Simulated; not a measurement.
# What PBE and CCSD(T) cost for C2H9AlOSi

C2H9AlOSi (SMILES [CH3][AlH][O][SiH2]C) has 14 atoms, and is taken here as neutral and with spin multiplicity 1. A run at the CCSD(T)/def2-TZVPP level (303 basis functions) took 3.0 min, on 4 threads of an AMD EPYC 9R45 (Zen 5). Every run below took under five minutes.

Neighbour distances include: Si–O 1.63 Å, Al–O 1.69 Å, Si–C 1.86 Å, Al–C 1.94 Å. Single points, run with an electronic-structure code. Hardware for each run: 4 threads of an AMD EPYC 9R45 (Zen 5).

| Method | Basis | Energy (hartree) | Correlation energy (hartree) | HOMO–LUMO gap (eV) | Dipole (D) | Wall time | Notes |
| --- | --- | --- | --- | --- | --- | --- | --- |
| PBE-D4 | def2-TZVPP (303 functions) | −688.48248 | – | 5.11 | 1.54 | 1.3 s | also forces |
| r²SCAN-D4 | def2-TZVPP (303 functions) | −688.83238 | – | 5.79 | 1.55 | 1.9 s | also forces |
| B3LYP-D4 | def2-TZVPP (303 functions) | −689.04540 | – | 6.77 | 1.47 | 2.4 s | also forces |
| PBE0-D4 | def2-TZVPP (303 functions) | −688.55563 | – | 7.20 | – | 1.4 s |  |
| ωB97X-V | def2-TZVPP (303 functions) | −688.83938 | – | 11.46 | – | 3.5 s |  |
| B2PLYP | def2-TZVPP (303 functions) | −688.60864 | – | – | – | 2.5 s | 13 frozen orbitals |
| MP2 | def2-QZVPP (581 functions) | −687.77919 | −0.85331 | – | – | 11 s | 13 frozen orbitals |
| CCSD(T) | def2-TZVPP (303 functions) | −687.78306 | −0.88187 | – | – | 3.0 min | 13 frozen orbitals |

With matching settings and hardware, r²SCAN-D4/def2-TZVPP took about 1.5 times as long as PBE-D4/def2-TZVPP, and B3LYP-D4/def2-TZVPP about 1.8 times. No ratio to PBE-D4/def2-TZVPP is drawn for the other higher levels, since the runs differ in settings.

The CCSD(T)/def2-TZVPP run was launched with `dft run in.yaml --threads 4 --pin off --events-out ev --progress --plain --max-ram 10444MiB`.

Times are wall-clock times, each measured once on a host shared with other jobs, which makes it rough. The times of the program are those of a development build of December 2026. Unless noted, its times include a search for a lower state from other starts. The results hold for the settings shown, and need not be converged.
